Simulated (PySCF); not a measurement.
# Timings for GeSi4H10O4: LDA and PBE0

GeSi4H10O4 (SMILES [GeH3][SiH]1O[SiH2]O[SiH2]O[SiH2]O1) has 19 atoms, and is taken here as neutral and with spin multiplicity 1. An NMR calculation at the PBE0/pcSseg-1 level (255 basis functions) finished in 55 s in PySCF, on 1 thread of an Intel Xeon 6975P-C (Granite Rapids). Every run below took under a minute.

Neighbour distances: Ge–Si 2.32 Å, Si–O 1.62 Å, Ge–H 1.51 Å, Si–H 1.45 to 1.46 Å. NMR calculation with field gradients, computed with PySCF 2.14.0 (with in-house routines). Settings: pcSseg-1 (255 functions); density fitting. PBE0 took 55 s on 1 thread of an Intel Xeon 6975P-C (Granite Rapids). Result: mean H shielding 27.10 ppm, HOMO–LUMO gap 7.78 eV.

The geometry is the same as above. TDDFT calculation with polarisability, computed with PySCF 2.14.0 (with in-house routines). Settings: def2-SVP (210 functions); density fitting. LDA (1 singlet; Tamm–Dancoff) took 26 s on 1 thread of an Intel Xeon 6975P-C (Granite Rapids). Result: lowest singlet excitation 5.88 eV, HOMO–LUMO gap 5.61 eV.

Times are wall-clock times, each measured once on a shared host, where other jobs can slow it. Results belong to these settings; their convergence is not shown here.
